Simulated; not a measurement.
# SnHCl2: results and run times by method

SnHCl2 has 4 atoms, and is taken here with a charge of +1 and with spin multiplicity 1. A run at the CCSD(T)/def2-TZVPP level (148 basis functions) finished in 14 s, on 2 threads of an Arm Neoverse V1.

Neighbour distances: Sn–Cl 2.28 to 2.82 Å, Cl–H 1.29 Å. Single points, computed with an electronic-structure code. Settings: def2-TZVPP (148 functions); core potential. Hardware for each run: 2 threads of an Arm Neoverse V1.
- PBE-D4: 1.8 s; energy −1134.76154 hartree
- r²SCAN-D4: 3.8 s; energy −1135.14886 hartree
- B3LYP-D4: 3.0 s; energy −1135.24298 hartree
- PBE0-D4: 2.7 s; energy −1134.83616 hartree, HOMO–LUMO gap 5.64 eV
- ωB97M-V: 8.5 s; energy −1135.03545 hartree
- CCSD(T) (14 frozen orbitals): 14 s; energy −1133.50698 hartree, correlation energy −0.72610 hartree

On like hardware and at like settings, r²SCAN-D4 took about 2.1 times as long as PBE-D4, ωB97M-V about 4.7 times and CCSD(T) about 7.8 times.

The CCSD(T) run was launched with `dft run in.yaml --threads 2 --pin off --events-out ev --progress --plain --max-ram 4352MiB`.

Each time is the wall time of a single run on a shared host, where other jobs can slow it. The times of the program are those of a development build of December 2026. Unless noted, its times include a search for a lower state from other starts. The results hold for the settings shown, and need not be converged.
